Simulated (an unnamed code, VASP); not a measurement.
# How long does G₀W₀@PBE take for Ca2TeSe?

The system is a crystal of composition Ca2TeSe. A run at the G₀W₀@PBE level (4 atoms, 4×4×4 k mesh) took 36 min in VASP, with 1 MPI rank on an AMD EPYC (Zen 5).

Cell: 4 atoms, space group P4/mmm, edges of 4.367, 4.367 and 6.175 Å, angles of 90°, 29.44 Å³ per atom. Single points, computed with VASP 6.6.1. Settings: no spin polarisation.

| Method | Basis | k mesh | Gap (eV) | Pressure (GPa) | Wall time | Hardware | Notes |
| --- | --- | --- | --- | --- | --- | --- | --- |
| PBE | PAW (Ca_sv, Se, Te), 500 eV | 4×4×4 | 1.71 | 0.5 | 32 s | 1 MPI rank, Intel Xeon | also forces, stress and fields on a grid |
| r²SCAN | PAW (Ca_sv, Se, Te), 550 eV | 4×4×4 | 2.14 | 0.2 | 2.1 min | 1 MPI rank, Intel Xeon | also forces and stress |
| HSE06 | PAW (Ca_sv, Se, Te), 400 eV | 4×4×4 | 2.59 | 0.1 | 53 min | 1 MPI rank, AMD EPYC (Zen 5) | also forces and stress |
| G₀W₀@PBE | PAW (Ca_sv_GW, Se_GW, Te_GW), 500 eV | 4×4×4 | 3.04 | – | 36 min | 1 MPI rank, AMD EPYC (Zen 5) | 207 bands; screening to 80 eV; PRECFOCK = Fast |
| G₀W₀@r²SCAN | PAW (Ca_sv_GW, Se_GW, Te_GW), 500 eV | 2×2×2 | 3.03 | – | 21 min | 1 MPI rank, Intel Xeon (Emerald Rapids) | 46 bands; screening to 200 eV; PRECFOCK = Fast |

No ratio to PBE is drawn for the higher levels, since the runs differ in hardware or settings. The 3.04 eV of G₀W₀@PBE is a quasiparticle gap; its starting point has 1.72 eV. The times of r²SCAN and HSE06 include a first step with PBE, which took 33 s and 18 s. Of the 21 min for G₀W₀@r²SCAN, the GW step itself took 7.4 min.

The cell is the same as above. Single points, run with the unnamed code. Settings: no spin polarisation.

| Method | Basis | k mesh | Gap (eV) | Pressure (GPa) | Notes |
| --- | --- | --- | --- | --- | --- |
| PBE | PAW, 420 eV | 4×4×4 | 1.72 | 0.4 | also forces and stress |
| r²SCAN | PAW, 500 eV | 6×6×4 | 2.15 | 0.0 | also forces, stress and bands on a path |
| HSE06 | PAW, 420 eV | 4×4×2 | 2.57 | 0.2 | also forces, stress and bands on a path |
| G₀W₀@PBE | PAW, 420 eV | 4×4×2 | 3.25 | – | 813 empty bands; screening to 210 eV; contour deformation |

No ratio to PBE is drawn for r²SCAN, HSE06 or G₀W₀@PBE, since the runs differ in hardware and settings. The 3.25 eV of G₀W₀@PBE is a quasiparticle gap; its starting point has 1.71 eV.

Starting cell: 4 atoms, space group P4/mmm, edges of 4.380, 4.380 and 6.194 Å, angles of 90°, 29.71 Å³ per atom. Relaxation of cell and atoms, computed with VASP 6.6.1. Settings: plane waves to 550 eV with PAW (Ca_sv, Se, Te); a 6×6×4 k mesh; no spin polarisation. r²SCAN took 10 min with 1 MPI rank on an AMD EPYC (Zen 5). Result: relaxed volume 29.57 Å³/atom, gap 2.16 eV.

The time of r²SCAN includes a first relaxation with PBE, which took 62 s.

Each step of the G₀W₀@PBE (VASP) run was launched with `mpirun -np 1 vasp_std > vasp.out`.

Each time is the wall time of a single run on a shared host, where other jobs can slow it. The unnamed code was a development build of December 2026. Gaps are read on the k mesh, which can miss the band edges. The 2×2×2 mesh is coarse, and a denser one would cost more. The results hold for the settings shown, and need not be converged.
